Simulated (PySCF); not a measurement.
# The cost of calculations on C6H6ClS2

C6H6ClS2 (SMILES Cl[c+]1scc(C2CC2)s1) has 15 atoms, and is taken here with a charge of +1 and with spin multiplicity 1. An NMR calculation at the PBE0/pcSseg-1 level (204 basis functions) took 92 s in PySCF, on 1 thread of an Intel Xeon at 2.5 GHz.

Neighbour distances: C–Cl 1.68 Å, C–S 1.69 to 1.74 Å, C–C 1.37 to 1.52 Å, C–H 1.09 to 1.10 Å. TDDFT calculation with polarisability, run with PySCF 2.14.0 (with in-house routines). Settings: def2-SVPD (249 functions); density fitting; continuum solvent, chloroform. ωB97X-D (6 singlets) took 2.3 min on 1 thread of an Intel Xeon at 2.5 GHz. Result: lowest singlet excitation 3.84 eV, HOMO–LUMO gap 7.72 eV.

The geometry is the same as above. NMR calculation, run with PySCF 2.14.0 (with in-house routines). Settings: pcSseg-1 (204 functions); density fitting; continuum solvent, dichloromethane. PBE0 took 92 s on 1 thread of an Intel Xeon at 2.5 GHz. Result: mean C shielding 86.0 ppm, mean H shielding 28.36 ppm, HOMO–LUMO gap 4.38 eV.

Each time is the wall time of a single run on a host shared with other jobs, which makes it rough. The results hold for the settings shown, and need not be converged.
